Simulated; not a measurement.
# CH9NSi2 at 2 levels of theory: results, times and hardware

CH9NSi2 (SMILES C[SiH2]N[SiH3]) has 13 atoms, and is taken here as neutral and with spin multiplicity 3, which need not be its ground state. A run at the PBE0/def2-TZVPD level (241 basis functions) finished in 17 s, on 2 threads of an Arm Neoverse V1. Every run below took under a minute.

Neighbour distances include: Si–N 1.74 to 1.75 Å, Si–C 1.88 Å, Si–H 1.49 to 1.50 Å, N–H 1.02 Å. Single point, computed with an electronic-structure code. Settings: def2-TZVPD (241 functions); unrestricted. PBE0 took 17 s on 2 threads of an Arm Neoverse V1. Result: energy −676.79744 hartree.

Another geometry was used too. Neighbour distances include: Si–N 1.73 to 1.74 Å, Si–C 1.89 Å, Si–H 1.46 to 1.47 Å, N–H 1.01 Å. Single point, computed with an electronic-structure code. Settings: def2-SVP (109 functions); unrestricted; no search from other starts. r²SCAN-D4 took 4.2 s on 2 threads of an Arm Neoverse V1. Result: energy −676.71872 hartree.

The PBE0/def2-TZVPD run was launched with `dft run input.yaml --threads 2 --pin off --max-ram 4350MiB --events-out events.jsonl --progress --plain --runs-dir runs`.

Each time is the wall time of a single run on a host shared with other jobs, which makes it rough. The times of the program are those of a development build of December 2026. Unless noted, its times include a search for a lower state from other starts. Results belong to these settings; their convergence is not shown here.
